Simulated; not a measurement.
# C4H4F at 2 levels of theory: results, times and hardware

C4H4F (SMILES F[C+]=C1CC1) has 9 atoms, and is taken here with a charge of +1 and with spin multiplicity 1. A run at the r²SCAN-D4/def2-SVP level (90 basis functions) took 1.6 s, on 1 thread of an Intel Xeon Platinum 8488C (Sapphire Rapids). Every run below took under ten seconds.

Neighbour distances: C–F 1.24 Å, C–C 1.23 to 1.53 Å, C–H 1.08 to 1.09 Å. Single points, computed with an electronic-structure code. Hardware for each run: 1 thread of an Intel Xeon Platinum 8488C (Sapphire Rapids).
- r²SCAN-D4 (def2-SVP, 90 functions; no search from other starts): 1.6 s; energy −253.90828 hartree
- HF (STO-3G, 29 functions): 0.18 s; energy −249.61565 hartree

No cost ratio is given, since the runs differ in settings.

The r²SCAN-D4/def2-SVP run was launched with `dft run input.yaml --threads 1 --pin off --max-ram 2610MiB --events-out events.jsonl --progress --plain --runs-dir runs`.

Each time is the wall time of a single run on a host shared with other jobs, which makes it rough. The program was a development build of December 2026, and later builds may differ in speed. Unless noted, its times include a search for a lower state from other starts. Results belong to these settings; their convergence is not shown here.
